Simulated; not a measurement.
# CH9OPSi3 at 2 levels of theory: results, times and hardware

CH9OPSi3 (SMILES [SiH3]C1O[SiH2]P[SiH2]1) has 15 atoms, and is taken here as neutral and with spin multiplicity 3, which need not be its ground state. A run at the PBE0/def2-SVPD level (211 basis functions) needed 44 s, on 4 threads of an Arm Neoverse V1. Every run below took under a minute.

Neighbour distances include: Si–P 2.29 Å, Si–O 1.69 Å, Si–C 1.91 to 1.94 Å, C–O 1.44 Å. Single point, computed with an electronic-structure code. Settings: def2-SVPD (211 functions); unrestricted. PBE0 took 44 s on 4 threads of an Arm Neoverse V1. Result: energy −1327.33632 hartree.

Another geometry was used too. Neighbour distances include: Si–P 2.23 to 2.25 Å, Si–O 1.62 Å, Si–C 1.91 to 1.93 Å, C–O 1.43 Å. Single point, run with an electronic-structure code. Settings: def2-SVP (145 functions); unrestricted; no search from other starts. r²SCAN-D4 took 6.0 s on 4 threads of an Arm Neoverse V1. Result: energy −1327.77662 hartree.

The PBE0/def2-SVPD run was launched with `dft run input.yaml --threads 4 --pin off --max-ram 7830MiB --events-out events.jsonl --progress --plain --runs-dir runs`.

Times are wall-clock times, each measured once on a host shared with other jobs, which makes it rough. The times of the program are those of a development build of December 2026. Unless noted, its times include a search for a lower state from other starts. Results belong to these settings; their convergence is not shown here.
